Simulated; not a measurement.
# Timings for NiZn2O4: PBE and r²SCAN

The system is a crystal of composition NiZn2O4. A run at the r²SCAN level (14 atoms, 8×4×12 k mesh) took 3.4 min, on 1 thread of an Arm Neoverse V2. Every run below took under ten minutes.

Cell: 14 atoms, space group Pbam, edges of 5.039, 9.335 and 2.892 Å, angles of 90°, 9.72 Å³ per atom. Single points with forces and stress, computed with an electronic-structure code. Settings: an 8×4×12 k mesh; no spin polarisation. Each run used 1 thread of an Arm Neoverse V2.
- PBE (plane waves to 420 eV with PAW; also bands on a path, DOS, populations and fields on a grid): 6.3 min; gap 0.28 eV, pressure 0.0 GPa, largest force 0.001 eV/Å
- r²SCAN (plane waves to 500 eV with PAW): 3.4 min; gap 0.58 eV, pressure −8.3 GPa, largest force 0.161 eV/Å

No ratio is drawn from the two times, since the runs differ in settings.

The r²SCAN run was launched with `dft run input.yaml --threads 1 --pin off --max-ram 2560MiB --backend cpu --events-out ev --progress --plain --runs-dir out`.

Each time is the wall time of a single run on a shared host, where other jobs can slow it. The program was a development build of December 2026, and later builds may differ in speed. Gaps are read on the k mesh, which can miss the band edges. The results hold for the settings shown, and need not be converged.
